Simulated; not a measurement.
# CH3O2S: results and run times by method

CH3O2S (SMILES O=C=S.[OH3+]) has 7 atoms, and is taken here with a charge of +1 and with spin multiplicity 1. A run at the CCSD(T)/def2-TZVPPD level (219 basis functions) took 48 s, on 4 threads of an Arm Neoverse V1. Every run below took under a minute.

Neighbour distances: C–S 1.52 Å, C–O 1.18 Å, O–H 0.97 to 1.05 Å. No bond of normal length joins H3O and COS, which come within 1.41 Å. Single points, computed with an electronic-structure code. Each one ran with 4 threads of an Arm Neoverse V1.

| Method | Basis | Energy (hartree) | Correlation energy (hartree) | HOMO–LUMO gap (eV) | Wall time | Notes |
| --- | --- | --- | --- | --- | --- | --- |
| PBE-D4 | def2-TZVPPD (219 functions) | −588.01085 | – | – | 1.2 s |  |
| revPBE-D4 | def2-TZVPPD (219 functions) | −588.26480 | – | – | 1.4 s |  |
| B97M-V | def2-TZVPPD (219 functions) | −588.22673 | – | – | 5.5 s |  |
| r²SCAN-D4 | def2-TZVPPD (219 functions) | −588.25576 | – | – | 2.7 s |  |
| HF | STO-3G (27 functions) | −579.78768 | – | – | 0.10 s |  |
| B3LYP-D4 | def2-TZVPPD (219 functions) | −588.39928 | – | – | 1.8 s |  |
| PBE0-D4 | def2-TZVPPD (219 functions) | −588.03171 | – | 7.48 | 1.6 s |  |
| ωB97M-V | def2-TZVPPD (219 functions) | −588.29196 | – | – | 5.5 s |  |
| B2PLYP | def2-TZVPPD (219 functions) | −588.12497 | – | – | 3.3 s | 8 frozen orbitals |
| MP2 | def2-QZVPPD (373 functions) | −587.59556 | −0.87065 | – | 9.0 s | 8 frozen orbitals |
| CCSD(T) | def2-TZVPPD (219 functions) | −587.56754 | −0.86118 | – | 48 s | 8 frozen orbitals |

On like hardware and at like settings, ωB97M-V/def2-TZVPPD took about 4.4 times as long as PBE-D4/def2-TZVPPD, B2PLYP/def2-TZVPPD about 2.6 times and CCSD(T)/def2-TZVPPD about 38 times. No ratio to PBE-D4/def2-TZVPPD is drawn for MP2/def2-QZVPPD, since the runs differ in settings.

The CCSD(T)/def2-TZVPPD run was launched with `dft run in.yaml --threads 4 --pin off --events-out ev --progress --plain --max-ram 9574MiB`.

Each time is the wall time of a single run on a host shared with other jobs, which makes it rough. The program was a development build of December 2026, and later builds may differ in speed. Unless noted, its times include a search for a lower state from other starts. Results belong to these settings; their convergence is not shown here.
